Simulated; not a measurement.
# NH3O2 at 3 levels of theory: results, times and hardware

NH3O2 (SMILES ONO) has 6 atoms, and is taken here as neutral and with spin multiplicity 1. A run at the CCSD(T)/def2-TZVPP level (135 basis functions) took 34 s, on 1 thread of an Intel Xeon at 2.5 GHz (Skylake/Cascade Lake).

Neighbour distances: N–O 1.41 Å, O–H 0.97 Å, N–H 1.02 Å. Single points, computed with an electronic-structure code. Each one ran with 1 thread of an Intel Xeon at 2.5 GHz (Skylake/Cascade Lake).
- PBE0 (def2-TZVPD, 144 functions; also forces): 5.7 s; energy −206.76939 hartree, HOMO–LUMO gap 7.68 eV, dipole 1.65 D
- CCSD(T) (def2-TZVPP, 135 functions; 3 frozen orbitals): 34 s; energy −206.63124 hartree, correlation energy −0.73976 hartree

No cost ratio is given, since the runs differ in settings.

Another geometry was used too. Neighbour distances: N–O 1.39 to 1.41 Å, O–H 0.97 Å, N–H 1.03 Å. Single point, computed with an electronic-structure code. Settings: def2-SVP (57 functions); no search from other starts. r²SCAN-D4 took 1.7 s on 1 thread of an Intel Xeon at 2.5 GHz (Skylake/Cascade Lake). Result: energy −206.62070 hartree.

The CCSD(T)/def2-TZVPP run was launched with `dft run input.yaml --threads 1 --pin off --max-ram 2610MiB --events-out events.jsonl --progress --plain --runs-dir runs`.

Times are wall-clock times, each measured once on a host shared with other jobs, which makes it rough. The program was a development build of December 2026, and later builds may differ in speed. Unless noted, its times include a search for a lower state from other starts. Results belong to these settings; their convergence is not shown here.
